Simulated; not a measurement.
# How long does r²SCAN take for ScAgSe2?

The system is a crystal of composition ScAgSe2. A relaxation of cell and atoms at the r²SCAN+rVV10 level (4 atoms, 6×6×6 k mesh) needed 1.8 min, on 2 threads of an Intel Xeon Platinum 8488C (Sapphire Rapids).

Starting cell: 4 atoms, space group R3m, edges of 6.808 Å, angles of 37.5°, 26.18 Å³ per atom. Relaxation of cell and atoms, computed with an electronic-structure code. Further output: fields on a grid. Settings: plane waves to 500 eV with PAW; a 6×6×6 k mesh; no spin polarisation. r²SCAN+rVV10 took 1.8 min on 2 threads of an Intel Xeon Platinum 8488C (Sapphire Rapids). Result: relaxed volume 26.81 Å³/atom, gap 0.85 eV.

Starting cell: 4 atoms, space group R3m, edges of 6.847 Å, angles of 33.6°, 21.83 Å³ per atom. Relaxation of cell and atoms, computed with an electronic-structure code. Settings: plane waves to 420 eV with PAW; a 6×6×6 k mesh; no spin polarisation. PBEsol took 47 s on 2 threads of an Intel Xeon Platinum 8488C (Sapphire Rapids). Result: relaxed volume 26.18 Å³/atom, gap 0.68 eV.

The r²SCAN+rVV10 run was launched with `dft run input.yaml --threads 2 --pin off --max-ram 2211MiB --backend cpu --events-out ev --progress --plain --runs-dir out`.

Each time is the wall time of a single run on a host shared with other jobs, which makes it rough. The times of the program are those of a development build of December 2026. Gaps are read on the k mesh, which can miss the band edges. The results hold for the settings shown, and need not be converged.
